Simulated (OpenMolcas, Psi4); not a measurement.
# SiF5: results and run times by method

SiF5 (SMILES F[Si-](F)(F)(F)F) has 6 atoms, and is taken here with a charge of −1 and with spin multiplicity 3, which need not be its ground state. A run at the CCSD/6-31G* level (88 basis functions) needed 1.9 min in Psi4, on 1 thread of an Intel Xeon 6975P-C (Granite Rapids).

Neighbour distances: Si–F 1.63 to 1.67 Å. Single points, computed with Psi4 1.11. Settings: 6-31G* (88 functions); unrestricted.

| Method | Energy (hartree) | Correlation energy (hartree) | Wall time | Hardware | Notes |
| --- | --- | --- | --- | --- | --- |
| r²SCAN | −788.44381 | – | 59 s | 1 thread, AMD EPYC 9R45 (Zen 5) |  |
| HF | −785.95863 | – | 15 s | 1 thread, AMD EPYC 7R43 (Zen 3) | also forces |
| BHLYP | −788.44611 | – | 27 s | 1 thread, AMD EPYC 9R45 (Zen 5) |  |
| HSE06 | −788.12441 | – | 79 s | 1 thread, Intel Xeon Platinum 8488C (Sapphire Rapids) | also forces |
| PBE0 | −788.06065 | – | 37 s | 1 thread, AMD EPYC 9R45 (Zen 5) | also forces |
| DSD-PBEP86 | −787.52315 | – | 37 s | 1 thread, Intel Xeon Platinum 8488C (Sapphire Rapids) | 10 frozen orbitals; density fitting for correlation |
| MP2 | −786.97504 | −1.01641 | 13 s | 1 thread, AMD EPYC 7R43 (Zen 3) | 10 frozen orbitals |
| MP3 | −786.94792 | −0.98929 | 14 s | 1 thread, Intel Xeon Platinum 8488C (Sapphire Rapids) | 10 frozen orbitals |
| CCSD | −786.96847 | −1.00983 | 1.9 min | 1 thread, Intel Xeon 6975P-C (Granite Rapids) | 10 frozen orbitals |

With matching settings and hardware, BHLYP took about 0.46 times as long as r²SCAN. A ratio under one can come from fewer iterations or a quieter host. No ratio to r²SCAN is drawn for the other higher levels, since the runs differ in hardware or settings. The highest filled level lies above zero in at least one run, where the extra charge is then held only by the finite basis. MP2 gives 101 % of the correlation energy of CCSD.

The geometry is the same as above. Single points, computed with OpenMolcas 26.06. Settings: 6-31G* (88 functions); unrestricted. Each one ran with 1 thread of an Intel Xeon Platinum 8375C (Ice Lake).

| Method | Energy (hartree) |
| --- | --- |
| PBE | −788.06524 |
| r²SCAN | −788.44384 |
| HF | −786.02609 |
| B3LYP | −788.67274 |

The highest filled level lies above zero in at least one run, where the extra charge is then held only by the finite basis.

The CCSD run was launched with `psi4 job.dat job.out -n 1`.

Each time is the wall time of a single run on a shared host, where other jobs can slow it. The results hold for the settings shown, and need not be converged.
